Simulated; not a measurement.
C3H15Si3Sm: results and run times by method

C3H15Si3Sm has 22 atoms, and is taken here with a charge of −1 and with spin multiplicity 7, which need not be its ground state. A run at the PBE0-D4/def2-TZVP level (387 basis functions) needed 75 s, on 4 threads of an AMD EPYC 9R45 (Zen 5), building on an earlier run. Every run below took under five minutes.

Neighbour distances include: Sm–Si 3.12 to 3.61 Å, Sm–C 2.40 to 2.47 Å, Si–C 1.83 to 1.86 Å, Sm–H 2.46 to 2.47 Å. Single points, computed with an electronic-structure code. Settings: def2-TZVP (387 functions); unrestricted; no search from other starts; core potential; started from an earlier run. Hardware for each run: 4 threads of an AMD EPYC 9R45 (Zen 5).

Method   Energy (hartree)  Wall time
PBE-D4   −1649.32812       26 s
PBE0-D4  −1649.35772       75 s

No cost ratio is given, because of a start from an earlier run. The highest filled level lies above zero in at least one run, where the extra charge is then held only by the finite basis.

The PBE0-D4 run was launched with:
    dft run in.yaml --threads 4 --pin off --events-out ev --progress --plain --max-ram 6963MiB

Times are wall-clock times, each measured once on a host shared with other jobs, which makes it rough. The program was a development build of December 2026, and later builds may differ in speed. The results hold for the settings shown, and need not be converged.
